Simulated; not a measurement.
# What PBE and PBE0 cost for C5H15GeN3

C5H15GeN3 has 24 atoms, and is taken here with a charge of −1 and with spin multiplicity 2. A run at the PBE0-D4/def2-TZVP level (386 basis functions) finished in 43 s, on 4 threads of an Arm Neoverse V2.

Neighbour distances include: Ge–N 1.83 to 1.84 Å, Ge–C 1.94 Å, C–N 1.45 Å, C–C 1.34 Å. Single points, computed with an electronic-structure code. Settings: def2-TZVP (386 functions); unrestricted; no search from other starts. Hardware for each run: 4 threads of an Arm Neoverse V2.
- PBE-D4 (started from an earlier run): 16 s; energy −2440.13949 hartree
- BHLYP-D4 (started from an earlier run): 45 s; energy −2440.68024 hartree
- PBE0-D4: 43 s; energy −2440.22928 hartree

No ratio to PBE-D4 is drawn for BHLYP-D4 or PBE0-D4, because of different settings or a start from an earlier run. The highest filled level lies above zero in at least one run, where the extra charge is then held only by the finite basis.

The PBE0-D4 run was launched with `dft run in.yaml --threads 4 --pin off --events-out ev --progress --plain --max-ram 6963MiB`.

Each time is the wall time of a single run on a shared host, where other jobs can slow it. The program was a development build of December 2026, and later builds may differ in speed. The results hold for the settings shown, and need not be converged.
